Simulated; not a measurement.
# CHCuO at 5 levels of theory: results, times and hardware

CHCuO has 4 atoms, and is taken here with a charge of +1 and with spin multiplicity 2. A run at the CCSD(T)/def2-TZVPP level (140 basis functions) needed 34 s, on 4 threads of an Arm Neoverse V2, building on an earlier run. Every run below took under a minute.

Neighbour distances: Cu–C 1.84 Å, C–O 1.12 Å, Cu–H 1.52 Å. Single points, run with an electronic-structure code. Settings: unrestricted. Hardware for each run: 4 threads of an Arm Neoverse V2.
- PBE-D4 (def2-TZVP, 113 functions; no search from other starts; started from an earlier run): 1.1 s; energy −1753.78822 hartree
- r²SCAN-D4 (def2-TZVP, 113 functions; no search from other starts; started from an earlier run): 2.6 s; energy −1754.08278 hartree
- HSE06-D3(BJ)-ATM (aug-cc-pVDZ, 114 functions; no search from other starts): 2.3 s; energy −1753.77814 hartree
- PBE0-D4 (def2-TZVP, 113 functions): 1.6 s; energy −1753.77700 hartree
- CCSD(T) (def2-TZVPP, 140 functions; 11 frozen orbitals; no search from other starts; started from an earlier run): 34 s; energy −1752.82096 hartree, correlation energy −0.84184 hartree

No ratio to PBE-D4/def2-TZVP is drawn for the higher levels, because of different settings or a start from an earlier run. The T1 diagnostic reaches 0.047, so coupled cluster is less dependable here than usual.

The CCSD(T)/def2-TZVPP run was launched with `dft run in.yaml --threads 4 --pin off --events-out ev --progress --plain --max-ram 3916MiB`.

Each time is the wall time of a single run on a shared host, where other jobs can slow it. The times of the program are those of a development build of December 2026. Unless noted, its times include a search for a lower state from other starts. Results belong to these settings; their convergence is not shown here.
